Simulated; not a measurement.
# What r²SCAN and BCCD(T) cost for CH7BO

CH7BO (SMILES [BH3-][OH+]C) has 10 atoms, and is taken here as neutral and with spin multiplicity 3, which need not be its ground state. A run at the BCCD(T)/def2-SVPD level (119 basis functions) took 3.4 min, on 4 threads of an Arm Neoverse V1. Every run below took under five minutes.

Neighbour distances include: C–O 1.43 Å, B–O 1.64 Å, O–H 0.96 Å, C–H 1.09 Å. Single point, run with an electronic-structure code. Settings: def2-SVPD (119 functions); unrestricted. BCCD(T) (3 frozen orbitals) took 3.4 min on 4 threads of an Arm Neoverse V1. Result: energy −141.61742 hartree, correlation energy −0.53107 hartree.

The T1 diagnostic reaches 0.050, so coupled cluster is less dependable here than usual.

Another geometry was used too. Neighbour distances include: C–O 1.42 Å, B–O 1.67 Å, O–H 0.96 Å, C–H 1.09 Å. Single point, run with an electronic-structure code. Settings: def2-SVP (77 functions); unrestricted; no search from other starts. r²SCAN-D4 took 2.3 s on 2 threads of an Arm Neoverse V1. Result: energy −141.89831 hartree.

The BCCD(T)/def2-SVPD run was launched with `dft run in.yaml --threads 4 --pin off --events-out ev --progress --plain --max-ram 10444MiB`.

Times are wall-clock times, each measured once on a shared host, where other jobs can slow it. The times of the program are those of a development build of December 2026. Unless noted, its times include a search for a lower state from other starts. The results hold for the settings shown, and need not be converged.
